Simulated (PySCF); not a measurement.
# The cost of calculations on C7H14Ge

C7H14Ge (SMILES C=C(C)C1C[CH2][GeH2][CH2]1) has 22 atoms, and is taken here as neutral and with spin multiplicity 1. An NMR calculation at the PBE0/pcSseg-1 level (230 basis functions) needed 96 s in PySCF, on 1 thread of an Arm Neoverse N1.

Neighbour distances: Ge–C 1.97 Å, C–C 1.34 to 1.54 Å, Ge–H 1.54 Å, C–H 1.09 to 1.11 Å. NMR calculations, computed with PySCF 2.14.0 (with in-house routines). Settings: pcSseg-1 (230 functions); density fitting. Each one ran with 1 thread of an Arm Neoverse N1.
- PBE0 (also field gradients): 96 s; mean C shielding 125.7 ppm, mean H shielding 28.98 ppm, HOMO–LUMO gap 7.44 eV
- ωB97X-D: 2.0 min; mean C shielding 126.1 ppm, mean H shielding 29.13 ppm, HOMO–LUMO gap 11.07 eV

No cost ratio is given, since the runs differ in settings.

Each time is the wall time of a single run on a host shared with other jobs, which makes it rough. The results hold for the settings shown, and need not be converged.
